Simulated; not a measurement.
# MoCl6: results and run times by method

MoCl6 has 7 atoms, and is taken here with a charge of +1 and with spin multiplicity 2. A run at the CCSD(T)/def2-SVP level (139 basis functions) finished in 2.3 min, on 4 threads of an Arm Neoverse V2, building on an earlier run. Every run below took under five minutes.

Neighbour distances: Mo–Cl 2.31 Å. Single points, run with an electronic-structure code. Settings: unrestricted; no search from other starts; core potential. Each one ran with 4 threads of an Arm Neoverse V2.
- PBE-D4 (def2-TZVP, 262 functions; started from an earlier run): 19 s; energy −2828.27038 hartree
- CAM-B3LYP-D4 (def2-TZVP, 262 functions; started from an earlier run): 44 s; energy −2829.28499 hartree
- PBE0-D4 (def2-TZVP, 262 functions): 1.8 min; energy −2828.36915 hartree
- CCSD(T) (def2-SVP, 139 functions; 30 frozen orbitals; started from an earlier run): 2.3 min; energy −2824.63515 hartree, correlation energy −1.33571 hartree

No ratio to PBE-D4/def2-TZVP is drawn for CAM-B3LYP-D4/def2-TZVP, PBE0-D4/def2-TZVP or CCSD(T)/def2-SVP, because of different settings or a start from an earlier run. ⟨S²⟩ of the unrestricted determinant reaches 1.60, against 0.75 for a pure spin state. The T1 diagnostic reaches 0.075, so coupled cluster is less dependable here than usual.

The CCSD(T)/def2-SVP run was launched with `dft run in.yaml --threads 4 --pin off --events-out ev --progress --plain --max-ram 4787MiB`.

Times are wall-clock times, each measured once on a host shared with other jobs, which makes it rough. The times of the program are those of a development build of December 2026. The results hold for the settings shown, and need not be converged.
